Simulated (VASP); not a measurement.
RbBaPS4: results and run times by method

The system is a periodic cell of composition RbBaPS4. A run at the r²SCAN level (28 atoms, 3×4×3 k mesh) took 5.6 min in VASP, on one NVIDIA H100 GPU and 4 MPI ranks on an AMD EPYC 7R13 (Zen 3). Every run below took under ten minutes.

Cell: 28 atoms, space group Pnma, edges of 11.728, 6.833 and 10.214 Å, angles of 90°, 29.23 Å³ per atom. Single points with forces, stress and field gradients, computed with VASP 6.6.1. Settings: a 3×4×3 k mesh; no spin polarisation.

Method  Basis                             Gap (eV)  Pressure (GPa)  Largest force (eV/Å)  Wall time  Hardware
PBE     PAW (Ba_sv, P, Rb_sv, S), 400 eV  2.26      0.1             0.150                 8.1 min    4 MPI ranks, Intel Xeon Platinum 8488C (Sapphire Rapids)
r²SCAN  PAW (Ba_sv, P, Rb_sv, S), 440 eV  2.63      −1.0            0.280                 5.6 min    1 × NVIDIA H100 + 4 MPI ranks, AMD EPYC 7R13 (Zen 3)

No cost ratio is given, since the runs differ in hardware and settings. The time of r²SCAN includes a first step with PBE, which took 2.7 min. A busy host probably lengthened the runs of PBE and r²SCAN.

Each step of the r²SCAN run was launched with:
    mpirun -np 4 vasp_std > vasp.out

Each time is the wall time of a single run on a host shared with other jobs, which makes it rough. Other jobs may have used the GPU too. Gaps are read on the k mesh, which can miss the band edges. The results hold for the settings shown, and need not be converged.
